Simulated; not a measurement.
# C2H8O3Si at 2 levels of theory: results, times and hardware

C2H8O3Si has 14 atoms, and is taken here with a charge of +1 and with spin multiplicity 2. A run at the B2GP-PLYP/def2-SVP level (128 basis functions) needed 26 s, on 4 threads of an Arm Neoverse V1. Every run below took under a minute.

Neighbour distances include: Si–O 1.66 to 1.67 Å, Si–C 1.86 Å, C–C 1.53 Å, O–H 0.96 Å. Single point, run with an electronic-structure code. Settings: def2-SVPD (197 functions); unrestricted. PBE0 took 17 s on 2 threads of an Arm Neoverse V2. Result: energy −595.21873 hartree.

Another geometry was used too. Neighbour distances include: Si–O 1.64 to 1.65 Å, Si–C 1.85 Å, C–C 1.53 Å, O–H 0.96 Å. Single point with forces, run with an electronic-structure code. Settings: def2-SVP (128 functions); unrestricted. B2GP-PLYP (10 frozen orbitals) took 26 s on 4 threads of an Arm Neoverse V1. Result: energy −595.10516 hartree.

The B2GP-PLYP/def2-SVP run was launched with `dft run in.yaml --threads 4 --pin off --events-out ev --progress --plain --max-ram 11315MiB`.

Times are wall-clock times, each measured once on a shared host, where other jobs can slow it. The times of the program are those of a development build of December 2026. Unless noted, its times include a search for a lower state from other starts. The results hold for the settings shown, and need not be converged.
